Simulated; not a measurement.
# The cost of calculations on CH5As

CH5As has 7 atoms, and is taken here as neutral and with spin multiplicity 1. A run at the r²SCAN-D4/def2-SVP level (71 basis functions) took 1.1 s, on 2 threads of an Intel Xeon at 2.7 GHz. Every run below took under ten seconds.

Neighbour distances: C–As 1.78 Å, As–H 1.51 Å, C–H 1.08 Å. No bond of normal length joins CH3As, H and H, which come within 0.80 Å. Single points, computed with an electronic-structure code. Each one ran with 2 threads of an Intel Xeon at 2.7 GHz.

| Method | Basis | Energy (hartree) | Wall time | Notes |
| --- | --- | --- | --- | --- |
| r²SCAN-D4 | def2-SVP (71 functions) | −2276.56524 | 1.1 s | no search from other starts |
| HF | STO-3G (28 functions) | −2249.47230 | 0.14 s |  |

No ratio is drawn from the two times, since the runs differ in settings.

The r²SCAN-D4/def2-SVP run was launched with `dft run input.yaml --threads 2 --pin off --max-ram 4350MiB --events-out events.jsonl --progress --plain --runs-dir runs`.

Each time is the wall time of a single run on a shared host, where other jobs can slow it. The program was a development build of December 2026, and later builds may differ in speed. Unless noted, its times include a search for a lower state from other starts. Results belong to these settings; their convergence is not shown here.
